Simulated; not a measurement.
# How long does HSE06 take for Hf8O16Cl?

The system is a supercell of composition Hf8O16Cl. A run at the HSE06 level (25 atoms, 1×1×1 shifted k mesh) took 56 s, on one NVIDIA H100 GPU and 2 threads of an AMD EPYC 7R13 (Zen 3), building on an earlier run.

Cell: 25 atoms, edges of 7.192, 7.352 and 7.330 Å, angles of 58.7°, 60.8° and 60.5°, 10.95 Å³ per atom. Single points with forces, computed with an electronic-structure code. Settings: a 1×1×1 shifted k mesh; spin-polarised; total moment held. Each run used one NVIDIA H100 GPU and 2 threads of an AMD EPYC 7R13 (Zen 3).
- PBE (plane waves to 550 eV with PAW (an earlier set)): 8.4 s; gap 1.14 eV, largest force 0.017 eV/Å, net moment 1.00 μB
- r²SCAN (plane waves to 500 eV with PAW (an earlier set)): 8.3 s; gap 1.62 eV, largest force 0.169 eV/Å, net moment 1.00 μB
- HSE06 (plane waves to 420 eV with PAW (an earlier set); started from an earlier run; also populations, field gradients and analysis of states): 56 s; gap 2.87 eV, largest force 0.280 eV/Å, net moment 1.00 μB

No ratio to PBE is drawn for r²SCAN or HSE06, since the runs differ in settings. At one k point in this cell, the results of HSE06 may be off.

Each time is the wall time of a single run on a shared host, where other jobs can slow it. Other jobs may have used the GPU too. The program was a development build of December 2026, and later builds may differ in speed. With spin, its times can include a search for a lower state. Gaps lie between the cell's highest filled and lowest empty level on the k mesh. The 1×1×1 mesh is coarse, and a denser one would cost more. The results hold for the settings shown, and need not be converged.
